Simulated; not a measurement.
# How long does RPA@PBE take for Ag4?

Ag4 has 4 atoms, and is taken here with a charge of −1 and with spin multiplicity 2. A run at the RPA@PBE/def2-TZVPD level (160 basis functions) finished in 9.0 s, on 4 threads of an Arm Neoverse V1, building on an earlier run.

Neighbour distances: Ag–Ag 2.69 to 2.75 Å. Single points, run with an electronic-structure code. Settings: def2-TZVPD (160 functions); unrestricted; no search from other starts; core potential; started from an earlier run. Each one ran with 4 threads of an Arm Neoverse V1.

| Method | Energy (hartree) | Correlation energy (hartree) | Wall time | Notes |
| --- | --- | --- | --- | --- |
| BLYP-D4 | −588.00026 | – | 3.6 s |  |
| PBE-D4 | −588.17409 | – | 3.3 s |  |
| r²SCAN-D4 | −588.30772 | – | 10 s | also forces |
| HF | −584.52081 | – | 6.5 s |  |
| CAM-B3LYP-D4 | −587.95431 | – | 7.0 s |  |
| PBE0-D4 | −588.07709 | – | 7.0 s |  |
| r²SCANh-D4 | −588.23610 | – | 11 s |  |
| MP2 | −586.50056 | −1.97975 | 8.5 s | no frozen orbitals |
| RPA@PBE | −586.99352 | −2.57137 | 9.0 s | no frozen orbitals |

No ratio to PBE-D4 is drawn for the higher levels, because of different settings or a start from an earlier run. The highest filled level lies above zero in at least one run, where the extra charge is then held only by the finite basis. ⟨S²⟩ of the unrestricted determinant reaches 1.15, against 0.75 for a pure spin state.

The RPA@PBE run was launched with `dft run in.yaml --threads 4 --pin off --events-out ev --progress --plain --max-ram 3916MiB`.

Each time is the wall time of a single run on a host shared with other jobs, which makes it rough. The program was a development build of December 2026, and later builds may differ in speed. Results belong to these settings; their convergence is not shown here.
